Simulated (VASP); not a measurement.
# Ga: results and run times by method

The system is a crystal of composition Ga. A run at the r²SCAN level (8 atoms, 4×4×4 k mesh) took 4.7 min in VASP, with 1 MPI rank on an Intel Xeon Platinum 8259CL (Cascade Lake).

Cell: 8 atoms, space group Pm-3n, edges of 5.377 Å, angles of 90°, 19.43 Å³ per atom. Single points, computed with VASP 6.6.1. Settings: plane waves to 520 eV with PAW (Ga_d); no spin polarisation.

| Method | k mesh | Gap (eV) | Pressure (GPa) | Wall time | Hardware | Notes |
| --- | --- | --- | --- | --- | --- | --- |
| PBE | 8×8×8 | none | 0.1 | 3.9 min | 1 MPI rank, Intel Xeon Platinum 8488C (Sapphire Rapids) |  |
| r²SCAN | 4×4×4 | none | −3.1 | 4.7 min | 1 MPI rank, Intel Xeon Platinum 8259CL (Cascade Lake) | also fields on a grid |

No ratio is drawn from the two times, since the runs differ in hardware and settings. The time of r²SCAN includes a first step with PBE, which took 63 s.

Each step of the r²SCAN run was launched with `mpirun -np 1 vasp_std > vasp.out`.

Times are wall-clock times, each measured once on a host shared with other jobs, which makes it rough. Results belong to these settings; their convergence is not shown here.
